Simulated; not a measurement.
# The cost of calculations on CHF2Ge

CHF2Ge (SMILES F[C+]=[GeH][F]) has 5 atoms, and is taken here with a charge of +1 and with spin multiplicity 1. A run at the r²SCAN-D4/def2-SVP level (79 basis functions) took 0.98 s, on 1 thread of an Intel Xeon 6975P-C (Granite Rapids).

Neighbour distances: Ge–F 1.72 Å, Ge–C 2.13 Å, C–F 1.22 Å, Ge–H 1.61 Å. Single points, computed with an electronic-structure code. Each one ran with 1 thread of an Intel Xeon 6975P-C (Granite Rapids).

| Method | Basis | Energy (hartree) | HOMO–LUMO gap (eV) | Wall time | Notes |
| --- | --- | --- | --- | --- | --- |
| r²SCAN-D4 | def2-SVP (79 functions) | −2314.38347 | 2.05 | 0.98 s | no search from other starts |
| HF | STO-3G (34 functions) | −2285.44862 | – | 0.18 s |  |

No ratio is drawn from the two times, since the runs differ in settings.

The r²SCAN-D4/def2-SVP run was launched with `dft run input.yaml --threads 1 --pin off --max-ram 2610MiB --events-out events.jsonl --progress --plain --runs-dir runs`.

Times are wall-clock times, each measured once on a host shared with other jobs, which makes it rough. The program was a development build of December 2026, and later builds may differ in speed. Unless noted, its times include a search for a lower state from other starts. The results hold for the settings shown, and need not be converged.
